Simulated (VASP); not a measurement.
# How long does HSE06 take for UN?

The system is a crystal of composition UN. A run at the HSE06 level (2 atoms, 3×3×3 k mesh) took 7.9 min in VASP, with 1 MPI rank on an Intel Xeon Platinum 8488C (Sapphire Rapids). Every run below took under ten minutes.

Cell: 2 atoms, space group Fm-3m, edges of 3.458 Å, angles of 60°, 14.62 Å³ per atom. Single points, computed with VASP 6.6.1.

| Method | Basis | k mesh | Gap (eV) | Pressure (GPa) | Net moment (μB) | Wall time | Hardware | Notes |
| --- | --- | --- | --- | --- | --- | --- | --- | --- |
| PBE | PAW (N, U), 800 eV | 6×6×6 | none | −4.9 | – | 14 s | 1 MPI rank, Intel Xeon Platinum 8375C (Ice Lake) | no spin polarisation; also fields on a grid |
| r²SCAN | PAW (N, U), 880 eV | 6×6×6 | none | −6.8 | – | 74 s | 1 MPI rank, Intel Xeon Platinum 8559C (Emerald Rapids) | no spin polarisation |
| HSE06 | PAW (N, U), 640 eV | 3×3×3 | none | 4.4 | 2.50 | 7.9 min | 1 MPI rank, Intel Xeon Platinum 8488C (Sapphire Rapids) | spin-polarised; also populations and fields on a grid |

No ratio to PBE is drawn for r²SCAN or HSE06, since the runs differ in hardware and settings. The times of r²SCAN and HSE06 include a first step with PBE, which took 12 s and 13 s.

Each step of the HSE06 run was launched with `mpirun -np 1 vasp_std > vasp.out`.

Each time is the wall time of a single run on a shared host, where other jobs can slow it. The 3×3×3 mesh is coarse, and a denser one would cost more. Some runs may not have reached the lowest state. The results hold for the settings shown, and need not be converged.
